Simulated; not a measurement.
# Timings for CH5GeIn: r²SCAN, CCSD(T) and more

CH5GeIn (SMILES [CH3][GeH2][In]) has 8 atoms, and is taken here as neutral and with spin multiplicity 1. A run at the CCSD(T)/def2-TZVP level (159 basis functions) needed 65 s, on 2 threads of an Arm Neoverse V1.

Neighbour distances: In–Ge 3.07 Å, Ge–C 2.10 Å, Ge–H 1.70 Å, C–H 1.11 to 1.12 Å. Single points, computed with an electronic-structure code. Settings: core potential. Each one ran with 2 threads of an Arm Neoverse V1.

| Method | Basis | Energy (hartree) | Correlation energy (hartree) | HOMO–LUMO gap (eV) | Dipole (D) | Wall time | Notes |
| --- | --- | --- | --- | --- | --- | --- | --- |
| PBE0 | def2-TZVPD (192 functions) | −2307.94677 | – | 4.05 | 3.15 | 7.8 s | also forces |
| CCSD(T) | def2-TZVP (159 functions) | −2306.10298 | −0.75292 | – | – | 65 s | 14 frozen orbitals |

No ratio is drawn from the two times, since the runs differ in settings.

Another geometry was used too. Neighbour distances: In–Ge 3.07 Å, Ge–C 2.08 Å, Ge–H 1.81 Å, C–H 1.09 to 1.10 Å. Single point, computed with an electronic-structure code. Settings: def2-SVP (97 functions); no search from other starts; core potential. r²SCAN-D4 took 1.8 s on 2 threads of an Arm Neoverse V1. Result: energy −2307.97850 hartree.

The CCSD(T)/def2-TZVP run was launched with `dft run input.yaml --threads 2 --pin off --max-ram 4350MiB --events-out events.jsonl --progress --plain --runs-dir runs`.

Times are wall-clock times, each measured once on a shared host, where other jobs can slow it. The program was a development build of December 2026, and later builds may differ in speed. Unless noted, its times include a search for a lower state from other starts. Results belong to these settings; their convergence is not shown here.
